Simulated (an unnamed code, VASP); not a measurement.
# Timings for Sr6O6: PBEsol, HSE06 and more

The system is a slab of composition Sr6O6. A run at the HSE06 level (12 atoms, 4×4×1 k mesh) needed 98 s in the unnamed code, on 7 threads of an Arm Neoverse V2.

Cell: 12 atoms, edges of 3.622, 3.622 and 25.807 Å, angles of 90°. Single points with forces, populations and analysis of states, computed with the unnamed code. Settings: a 4×4×1 k mesh; no spin polarisation. Each one ran with 7 threads of an Arm Neoverse V2.
- r²SCAN (plane waves to 500 eV with PAW): 7.3 s; gap 2.96 eV, largest force 0.161 eV/Å
- HSE06 (plane waves to 420 eV with PAW): 98 s; gap 3.53 eV, largest force 0.110 eV/Å

No cost ratio is given, since the runs differ in settings.

The cell is the same as above. Single points with forces and stress, run with VASP 6.6.1. Settings: plane waves to 520 eV with PAW (O, Sr_sv); no spin polarisation. Each run used 1 MPI rank on an Intel Xeon 6975P-C (Granite Rapids).
- PBEsol (6×6×1 mesh): gap 2.60 eV, largest force 0.057 eV/Å
- r²SCAN (4×4×1 mesh; also fields on a grid): gap 2.94 eV, largest force 0.207 eV/Å

The HSE06 run was launched with `dft run in.yaml --threads 7 --pin off --max-ram 26600MiB --runs-dir r --events-out ev --progress --plain`.

Times are wall-clock times, each measured once on a shared host, where other jobs can slow it. The times of the unnamed code are those of a development build of December 2026. Gaps lie between the cell's highest filled and lowest empty level on the k mesh. The results hold for the settings shown, and need not be converged.
